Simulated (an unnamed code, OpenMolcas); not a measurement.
# Timings for C6H5F: HF and more

C6H5F (SMILES Fc1ccccc1) has 12 atoms, and is taken here as neutral and with spin multiplicity 3, which need not be its ground state.

Neighbour distances: C–F 1.34 Å, C–C 1.38 to 1.39 Å, C–H 1.08 Å. Single points, computed with the unnamed code. Settings: unrestricted. Hardware for each run: 1 thread of an Intel Xeon 6975P-C (Granite Rapids).

| Method | Basis | Energy (hartree) | Wall time |
| --- | --- | --- | --- |
| HF | 3-21G (73 functions) | −327.60793 | 4.8 s |
| B3LYP | 6-31G* (115 functions) | −331.31711 | 23 s |

No ratio is drawn from the two times, since the runs differ in settings. ⟨S²⟩ of the unrestricted determinant reaches 2.34, against 2.00 for a pure spin state.

Another geometry was used too. Neighbour distances: C–F 1.35 Å, C–C 1.38 to 1.39 Å, C–H 1.08 Å. Single point, computed with OpenMolcas 26.06. Settings: 6-31G (73 functions); restricted open-shell; CCSD(T) (7 frozen orbitals). Result: energy −329.97050 hartree.

The CCSD(T)/6-31G run was launched with `pymolcas job.inp > job.log`.

Times are wall-clock times, each measured once on a shared host, where other jobs can slow it. The unnamed code was a development build of December 2026, and later builds may differ in speed. Unless noted, its times include a search for a lower state from other starts. The results hold for the settings shown, and need not be converged.
